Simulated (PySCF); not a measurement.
# C7H7PSSe at 2 levels of theory: results, times and hardware

C7H7PSSe (SMILES CC#C[PH](=[Se])c1cccs1) has 17 atoms, and is taken here as neutral and with spin multiplicity 1. An NMR calculation at the PBE0/pcSseg-1 level (243 basis functions) took 64 s in PySCF, on 1 thread of an Arm Neoverse V1. Every run below took under five minutes.

Neighbour distances include: P–Se 2.09 Å, C–S 1.71 to 1.73 Å, C–P 1.76 to 1.80 Å, C–C 1.22 to 1.45 Å. NMR calculations, computed with PySCF 2.14.0 (with in-house routines). Settings: pcSseg-1 (243 functions); density fitting. Each run used 1 thread of an Arm Neoverse V1.

| Method | Mean C shielding (ppm) | Mean H shielding (ppm) | HOMO–LUMO gap (eV) | Wall time | Notes |
| --- | --- | --- | --- | --- | --- |
| KT3 | 85.0 | 25.95 | 3.10 | 78 s |  |
| PBE0 | 75.9 | 25.68 | 5.30 | 64 s | continuum solvent, tetrahydrofuran |

No cost ratio is given, since the runs differ in settings.

Times are wall-clock times, each measured once on a host shared with other jobs, which makes it rough. Results belong to these settings; their convergence is not shown here.
